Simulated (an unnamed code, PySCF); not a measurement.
# C4H5FO2: results and run times by method

C4H5FO2 (SMILES C=C(F)C(=O)OC) has 12 atoms, and is taken here as neutral and with spin multiplicity 1. A run at the CCSD(T)/def2-SVP level (123 basis functions) took 18 s in the unnamed code, on 2 threads of an Intel Xeon.

Neighbour distances: C–F 1.33 Å, C–O 1.20 to 1.42 Å, C–C 1.33 to 1.49 Å, C–H 1.09 to 1.10 Å. Single points, run with the unnamed code. Each one ran with 2 threads of an Intel Xeon.

| Method | Basis | Energy (hartree) | Correlation energy (hartree) | Wall time | Notes |
| --- | --- | --- | --- | --- | --- |
| MP2 | def2-TZVPP (287 functions) | −405.04118 | −1.34703 | 11 s | 7 frozen orbitals |
| CCSD(T) | def2-SVP (123 functions) | −404.35864 | −1.14546 | 18 s | 7 frozen orbitals |

No cost ratio is given, since the runs differ in settings.

Another geometry was used too. Neighbour distances: C–F 1.35 Å, C–O 1.20 to 1.39 Å, C–C 1.32 to 1.49 Å, C–H 1.05 to 1.12 Å. The geometry need not be a minimum. NMR calculation, computed with PySCF 2.14.0 (with in-house routines). Settings: pcSseg-1 (144 functions); density fitting; PBE0. Result: mean C shielding 63.8 ppm, mean H shielding 27.06 ppm, HOMO–LUMO gap 6.51 eV.

Another geometry was used too. Neighbour distances: C–F 1.34 Å, C–O 1.21 to 1.42 Å, C–C 1.32 to 1.49 Å, C–H 1.07 to 1.09 Å. Single point, computed with the unnamed code. Settings: def2-SVP (123 functions); no search from other starts. r²SCAN-D4 took 2.1 s on 2 threads of an Intel Xeon. Result: energy −405.18929 hartree.

The CCSD(T)/def2-SVP run was launched with `dft run input.yaml --threads 2 --pin off --max-ram 4350MiB --events-out events.jsonl --progress --plain --runs-dir runs`.

Each time is the wall time of a single run on a host shared with other jobs, which makes it rough. The unnamed code was a development build of December 2026, and later builds may differ in speed. Unless noted, its times include a search for a lower state from other starts. Results belong to these settings; their convergence is not shown here.
